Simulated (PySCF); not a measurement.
# The cost of calculations on C3H11BrO2Si2

C3H11BrO2Si2 (SMILES CC(C)O[SiH](Br)O[SiH3]) has 19 atoms, and is taken here as neutral and with spin multiplicity 1. An NMR calculation at the PBE0/6-31G* level (160 basis functions) took 28 s in PySCF, on 1 thread of an Arm Neoverse V2. Every run below took under a minute.

Neighbour distances include: Si–Br 2.18 Å, Si–O 1.60 to 1.63 Å, C–O 1.41 Å, C–C 1.52 Å. NMR calculations, run with PySCF 2.14.0 (with in-house routines). Settings: density fitting. Each run used 1 thread of an Arm Neoverse V2.

| Method | Basis | Mean C shielding (ppm) | Mean H shielding (ppm) | HOMO–LUMO gap (eV) | Wall time |
| --- | --- | --- | --- | --- | --- |
| LDA | cc-pVDZ (188 functions) | 154.1 | 28.05 | 6.07 | 39 s |
| PBE0 | 6-31G* (160 functions) | 157.0 | 29.28 | 8.44 | 28 s |

No cost ratio is given, since the runs differ in settings.

Each time is the wall time of a single run on a shared host, where other jobs can slow it. Results belong to these settings; their convergence is not shown here.
